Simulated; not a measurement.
# What PBE and CCSD(T) cost for C2H4BF

C2H4BF (SMILES B=C(C)F) has 8 atoms, and is taken here as neutral and with spin multiplicity 1. A run at the CCSD(T)/def2-TZVPP level (180 basis functions) took 42 s, on 2 threads of an Arm Neoverse V1. Every run below took under a minute.

Neighbour distances include: C–F 1.36 Å, C–C 1.49 Å, B–C 1.40 Å, C–H 1.09 Å. Single points, computed with an electronic-structure code. Settings: def2-TZVPP (180 functions). Each one ran with 2 threads of an Arm Neoverse V1.
- PBE-D4: 1.7 s; energy −203.05699 hartree
- r²SCAN-D4: 3.3 s; energy −203.18917 hartree
- B3LYP-D4: 2.4 s; energy −203.31707 hartree
- PBE0-D4: 2.3 s; energy −203.07049 hartree, HOMO–LUMO gap 4.09 eV
- ωB97M-V: 7.0 s; energy −203.21998 hartree
- CCSD(T) (4 frozen orbitals): 42 s; energy −202.90141 hartree, correlation energy −0.72602 hartree

On like hardware and at like settings, r²SCAN-D4 took about 1.9 times as long as PBE-D4, ωB97M-V about 4.1 times and CCSD(T) about 25 times.

The CCSD(T) run was launched with `dft run in.yaml --threads 2 --pin off --events-out ev --progress --plain --max-ram 4352MiB`.

Times are wall-clock times, each measured once on a shared host, where other jobs can slow it. The times of the program are those of a development build of December 2026. Unless noted, its times include a search for a lower state from other starts. Results belong to these settings; their convergence is not shown here.
